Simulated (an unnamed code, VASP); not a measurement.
# CP at 2 levels of theory: results, times and hardware

The system is a crystal of composition CP. A run at the r²SCAN level (2 atoms, 13×13×13 k mesh) needed 52 s in VASP, with 1 MPI rank on an Intel Xeon Platinum 8481C (Sapphire Rapids).

Starting cell: 2 atoms, space group Fm-3m, edges of 3.591 Å, angles of 60°, 16.37 Å³ per atom. Relaxation of cell and atoms, run with the unnamed code. Settings: plane waves to 420 eV with PAW; a 7×7×7 k mesh; no spin polarisation; PBE. Result: relaxed volume 9.04 Å³/atom, no gap.

Another cell: 2 atoms, space group Fm-3m, edges of 3.259 Å, angles of 60°, 12.23 Å³ per atom. Single point, run with VASP 6.6.1. Settings: plane waves to 660 eV with PAW (C, P); a 13×13×13 k mesh; no spin polarisation. r²SCAN took 52 s with 1 MPI rank on an Intel Xeon Platinum 8481C (Sapphire Rapids). Result: no gap, pressure −34.3 GPa.

The time of r²SCAN includes a first step with PBE, which took 11 s.

Each step of the r²SCAN run was launched with `mpirun -np 1 vasp_std > vasp.out`.

Each time is the wall time of a single run on a host shared with other jobs, which makes it rough. The unnamed code was a development build of December 2026. Results belong to these settings; their convergence is not shown here.
